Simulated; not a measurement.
The cost of calculations on Si2H2Cl2

Si2H2Cl2 (SMILES Cl[Si][SiH2]Cl) has 6 atoms, and is taken here as neutral and with spin multiplicity 3, which need not be its ground state. A run at the PBE0/def2-TZVPD level (196 basis functions) needed 5.4 s, on 2 threads of an Intel Xeon 6975P-C (Granite Rapids). Every run below took under ten seconds.

Neighbour distances: Si–Cl 2.03 to 2.07 Å, Si–Si 2.28 Å, Si–H 1.47 Å. Single points, run with an electronic-structure code. Settings: unrestricted. Hardware for each run: 2 threads of an Intel Xeon 6975P-C (Granite Rapids).

Method     Basis                    Energy (hartree)  Wall time  Notes
r²SCAN-D4  def2-SVP (82 functions)  −1500.01387       1.4 s      no search from other starts
HF         STO-3G (38 functions)    −1481.57186       0.16 s

No ratio is drawn from the two times, since the runs differ in settings.

Another geometry was used too. Neighbour distances: Si–Cl 2.12 to 2.16 Å, Si–Si 2.40 Å, Si–H 1.49 Å. Single point, run with an electronic-structure code. Settings: def2-TZVPD (196 functions); unrestricted. PBE0 took 5.4 s on 2 threads of an Intel Xeon 6975P-C (Granite Rapids). Result: energy −1500.06318 hartree.

The PBE0/def2-TZVPD run was launched with:
    dft run input.yaml --threads 2 --pin off --max-ram 4350MiB --events-out events.jsonl --progress --plain --runs-dir runs

Each time is the wall time of a single run on a shared host, where other jobs can slow it. The times of the program are those of a development build of December 2026. Unless noted, its times include a search for a lower state from other starts. Results belong to these settings; their convergence is not shown here.
